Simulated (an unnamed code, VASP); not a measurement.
# Timings for MoFeO4Cl: PBE and r²SCAN

The system is a crystal of composition MoFeO4Cl. A run at the r²SCAN+U level (14 atoms, 2×2×3 k mesh) needed 14 min in VASP, with 1 MPI rank on an Intel Xeon Platinum 8559C (Emerald Rapids).

Cell: 14 atoms, space group P4/nmm, edges of 6.685, 6.685 and 5.089 Å, angles of 90°, 16.24 Å³ per atom. Single point with forces, stress and populations, run with VASP 6.6.1. Settings: plane waves to 660 eV with PAW (Cl, Fe, Mo_sv, O); a 2×2×3 k mesh; spin-polarised. r²SCAN+U (U = 5.3 eV on Fe) took 14 min with 1 MPI rank on an Intel Xeon Platinum 8559C (Emerald Rapids). Result: gap 2.69 eV, pressure 1.1 GPa, largest force 0.488 eV/Å.

The time of r²SCAN+U includes a first step with PBE, which took 4.5 min.

Another cell: 14 atoms, space group P4/nmm, edges of 6.725, 6.725 and 5.120 Å, angles of 90°, 16.54 Å³ per atom. Single point with forces, stress, bands on a path, DOS, Bader charges, populations and fields on a grid, run with the unnamed code. Settings: plane waves to 420 eV with PAW; a 5×5×7 k mesh; no spin polarisation; started from an earlier run; PBE. Result: no gap, pressure −4.2 GPa, largest force 1.643 eV/Å.

The forces show that the atoms are well away from equilibrium.

Each step of the r²SCAN+U run was launched with `mpirun -np 1 vasp_std > vasp.out`.

Each time is the wall time of a single run on a shared host, where other jobs can slow it. Gaps are read on the k mesh, which can miss the band edges. The results hold for the settings shown, and need not be converged.
